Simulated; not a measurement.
# C3H9N at 2 levels of theory: results, times and hardware

C3H9N has 13 atoms, and is taken here with a charge of −1 and with spin multiplicity 2. A run at the PBE0/def2-TZVPD level (229 basis functions) took 15 s, on 2 threads of an Intel Xeon Platinum 8259CL (Cascade Lake). Every run below took under a minute.

Neighbour distances: C–N 1.46 Å, C–C 1.52 to 1.53 Å, N–H 1.02 Å, C–H 1.10 to 1.11 Å. Single point, run with an electronic-structure code. Settings: def2-TZVPD (229 functions); unrestricted; no search from other starts. PBE0 took 15 s on 2 threads of an Intel Xeon Platinum 8259CL (Cascade Lake). Result: energy −174.29270 hartree.

Another geometry was used too. Neighbour distances: C–N 1.46 Å, C–C 1.52 Å, N–H 1.01 Å, C–H 1.09 to 1.10 Å. Single point with forces, run with an electronic-structure code. Settings: def2-TZVPD (229 functions); unrestricted. CAM-B3LYP-D3(BJ) took 9.5 s on 4 threads of an Arm Neoverse V2. Result: energy −174.41333 hartree.

The PBE0 run was launched with `dft run input.yaml --threads 2 --pin off --max-ram 5220MiB --events-out events.jsonl --progress --plain --runs-dir runs`.

Each time is the wall time of a single run on a shared host, where other jobs can slow it. The program was a development build of December 2026, and later builds may differ in speed. Unless noted, its times include a search for a lower state from other starts. The results hold for the settings shown, and need not be converged.
